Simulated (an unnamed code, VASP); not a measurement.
# How long does r²SCAN take for Cs3YBr6?

The system is a crystal of composition Cs3YBr6. A relaxation of cell and atoms at the r²SCAN+rVV10 level (10 atoms, 4×4×4 k mesh) needed 51 s in the unnamed code, on 4 threads of an Arm Neoverse V1.

Starting cell: 10 atoms, space group Fm-3m, edges of 8.602 Å, angles of 60°, 45.01 Å³ per atom. Relaxation of cell and atoms, computed with the unnamed code. Settings: plane waves to 500 eV with PAW; a 4×4×4 k mesh; no spin polarisation. r²SCAN+rVV10 took 51 s on 4 threads of an Arm Neoverse V1. Result: relaxed volume 45.10 Å³/atom, gap 4.72 eV.

Starting cell: 10 atoms, space group Fm-3m, edges of 8.807 Å, angles of 60°, 48.31 Å³ per atom. Relaxation of cell and atoms, computed with VASP 6.6.1. Settings: plane waves to 500 eV with PAW (Br, Cs_sv, Y_sv); a 4×4×4 k mesh; no spin polarisation; PBEsol. Result: relaxed volume 45.06 Å³/atom, gap 4.07 eV.

The r²SCAN+rVV10 run was launched with `dft run input.yaml --threads 4 --pin off --max-ram 4608MiB --backend cpu --events-out ev --progress --plain --runs-dir out`.

Times are wall-clock times, each measured once on a host shared with other jobs, which makes it rough. The unnamed code was a development build of December 2026, and later builds may differ in speed. Gaps are read on the k mesh, which can miss the band edges. The results hold for the settings shown, and need not be converged.
